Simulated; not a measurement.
# What PBE and HSE06 cost for AlB2P3

The system is a crystal of composition AlB2P3. A run at the HSE06 level (6 atoms, 6×6×6 k mesh) finished in 4.0 min, on 4 threads of an Arm Neoverse N1. Every run below took under five minutes.

Cell: 6 atoms, space group I-4m2, edges of 7.887 Å, angles of 155.2°, 155.2° and 35.4°, 14.36 Å³ per atom. Single points with forces, stress and bands on a path, computed with an electronic-structure code. Settings: no spin polarisation. Each one ran with 4 threads of an Arm Neoverse N1.

| Method | Basis | k mesh | Gap (eV) | Pressure (GPa) | Largest force (eV/Å) | Wall time | Notes |
| --- | --- | --- | --- | --- | --- | --- | --- |
| PBE | PAW, 420 eV | 10×10×10 | 0.64 | 1.2 | 0.156 | 10 s |  |
| r²SCAN | PAW, 500 eV | 10×10×10 | 0.87 | 0.0 | 0.003 | 22 s |  |
| HSE06 | PAW, 420 eV | 6×6×6 | 1.36 | −0.9 | 0.096 | 4.0 min |  |
| PBE0 | PAW, 420 eV | 6×6×6 | 2.05 | −1.0 | 0.086 | 4.4 min | also fields on a grid |

No ratio to PBE is drawn for r²SCAN, HSE06 or PBE0, since the runs differ in settings.

Starting cell: 6 atoms, space group I-4m2, edges of 7.916 Å, angles of 155.2°, 155.2° and 35.3°, 14.49 Å³ per atom. Relaxation of cell and atoms, run with an electronic-structure code. Further output: fields on a grid. Settings: plane waves to 500 eV with PAW; a 10×10×10 k mesh; no spin polarisation. r²SCAN took 1.8 min on 4 threads of an Arm Neoverse N1. Result: relaxed volume 14.36 Å³/atom, gap 0.87 eV.

The HSE06 run was launched with `dft run input.yaml --threads 4 --pin off --max-ram 6451MiB --backend cpu --events-out ev --progress --plain --runs-dir out`.

Times are wall-clock times, each measured once on a shared host, where other jobs can slow it. The times of the program are those of a development build of December 2026. Gaps are read on the k mesh, which can miss the band edges. Results belong to these settings; their convergence is not shown here.
